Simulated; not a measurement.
# The cost of calculations on CHSi2

CHSi2 (SMILES C1=[Si]=[Si-]1) has 4 atoms, and is taken here with a charge of −1 and with spin multiplicity 1. A run at the CCSD(T)/def2-TZVPPD level (150 basis functions) took 5.1 s, on 2 threads of an Intel Xeon 6975P-C (Granite Rapids). Every run below took under ten seconds.

Neighbour distances: Si–Si 2.33 Å, Si–C 1.79 Å, C–H 1.09 Å. Single points, computed with an electronic-structure code. Each run used 2 threads of an Intel Xeon 6975P-C (Granite Rapids).

| Method | Basis | Energy (hartree) | Correlation energy (hartree) | HOMO–LUMO gap (eV) | Wall time | Notes |
| --- | --- | --- | --- | --- | --- | --- |
| PBE0 | def2-TZVPD (132 functions) | −617.38879 | – | 3.47 | 1.3 s | also forces |
| CCSD(T) | def2-TZVPPD (150 functions) | −616.70069 | −0.43120 | – | 5.1 s | 11 frozen orbitals |

No cost ratio is given, since the runs differ in settings.

Another geometry was used too. Neighbour distances: Si–Si 2.26 Å, Si–C 1.81 Å, C–H 1.11 Å. Single point, computed with an electronic-structure code. Settings: def2-SVPD (76 functions); no search from other starts. r²SCAN-D4 took 0.77 s on 2 threads of an Intel Xeon 6975P-C (Granite Rapids). Result: energy −617.36229 hartree, HOMO–LUMO gap 2.42 eV.

The highest filled level lies above zero in at least one run, where the extra charge is then held only by the finite basis.

The CCSD(T)/def2-TZVPPD run was launched with `dft run input.yaml --threads 2 --pin off --max-ram 4350MiB --events-out events.jsonl --progress --plain --runs-dir runs`.

Each time is the wall time of a single run on a host shared with other jobs, which makes it rough. The times of the program are those of a development build of December 2026. Unless noted, its times include a search for a lower state from other starts. Results belong to these settings; their convergence is not shown here.
